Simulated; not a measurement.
# How long does r²SCANh take for CH6B2FGa?

CH6B2FGa (SMILES C[B]([GaH2])BF) has 11 atoms, and is taken here as neutral and with spin multiplicity 3, which need not be its ground state. A run at the r²SCANh-D4/def2-TZVPP level (256 basis functions) needed 25 s, on 4 threads of an Arm Neoverse V2. Every run below took under a minute.

Neighbour distances include: Ga–B 2.09 Å, B–F 1.33 Å, B–C 1.57 Å, B–B 1.67 Å. Single point with forces, computed with an electronic-structure code. Settings: def2-TZVPD (259 functions); unrestricted. revPBE-D3(BJ) took 21 s on 4 threads of an Arm Neoverse V2. Result: energy −2115.90643 hartree, dipole 1.24 D.

Another geometry was used too. Neighbour distances include: Ga–B 2.12 Å, B–F 1.37 Å, B–C 1.58 Å, B–B 1.64 Å. The geometry need not be a minimum. Single point with forces, run with an electronic-structure code. Settings: def2-TZVPP (256 functions); unrestricted. r²SCANh-D4 took 25 s on 4 threads of an Arm Neoverse V2. Result: energy −2115.94984 hartree, dipole 1.88 D.

The r²SCANh-D4/def2-TZVPP run was launched with `dft run in.yaml --threads 4 --pin off --events-out ev --progress --plain --max-ram 10444MiB`.

Times are wall-clock times, each measured once on a host shared with other jobs, which makes it rough. The program was a development build of December 2026, and later builds may differ in speed. Unless noted, its times include a search for a lower state from other starts. Results belong to these settings; their convergence is not shown here.
